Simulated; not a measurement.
# Timings for C58H42Si2: PBE, PBE0 and more

C58H42Si2 has 102 atoms, and is taken here with a charge of +1 and with spin multiplicity 2. A run at the PBE0-D4/def2-TZVP level (2124 basis functions) took 44 s, on one NVIDIA H100 GPU and 11 threads of an AMD EPYC 7R13 (Zen 3).

Neighbour distances: Si–C 1.85 to 1.89 Å, C–C 1.23 to 1.42 Å, C–H 1.10 to 1.11 Å. Single points, computed with an electronic-structure code. Settings: def2-TZVP (2124 functions); unrestricted; no search from other starts; density fitting. Each one ran with one NVIDIA H100 GPU and 11 threads of an AMD EPYC 7R13 (Zen 3).

| Method | Energy (hartree) | Wall time | Notes |
| --- | --- | --- | --- |
| PBE-D4 | −2811.68059 | 24 s | started from an earlier run |
| revPBE-D4 | −2814.41058 | 19 s | started from an earlier run |
| PBE0-D4 | −2811.85921 | 44 s |  |

No ratio to PBE-D4 is drawn for PBE0-D4, since the runs differ in settings.

The PBE0-D4 run was launched with `dft run in.yaml --threads 11 --pin off --events-out ev --progress --plain --max-ram 174080MiB --backend cuda --devices 0, --max-vram 75GiB`.

Each time is the wall time of a single run on a host shared with other jobs, which makes it rough. The times of the program are those of a development build of December 2026. The results hold for the settings shown, and need not be converged.
